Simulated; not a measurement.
# How long does r²SCAN take for Cd6Se6?

Cd6Se6 has 12 atoms, and is taken here as neutral and with spin multiplicity 3, which need not be its ground state. A run at the r²SCAN-D4/def2-SVP level (378 basis functions) took 46 s, on 4 threads of an Intel Xeon Platinum 8488C (Sapphire Rapids), building on an earlier run.

Neighbour distances: Cd–Cd 2.83 to 3.49 Å, Cd–Se 2.55 to 3.22 Å, Se–Se 2.38 to 2.41 Å. Single points, computed with an electronic-structure code. Settings: def2-SVP (378 functions); unrestricted; no search from other starts; core potential. Each one ran with 4 threads of an Intel Xeon Platinum 8488C (Sapphire Rapids).
- PBE-D4: 22 s; energy −15412.17382 hartree
- r²SCAN-D4 (started from an earlier run): 46 s; energy −15414.58488 hartree

No cost ratio is given, since the runs differ in settings.

The r²SCAN-D4 run was launched with `dft run in.yaml --threads 4 --pin off --events-out ev --progress --plain --max-ram 6963MiB`.

Each time is the wall time of a single run on a shared host, where other jobs can slow it. The program was a development build of December 2026, and later builds may differ in speed. Results belong to these settings; their convergence is not shown here.
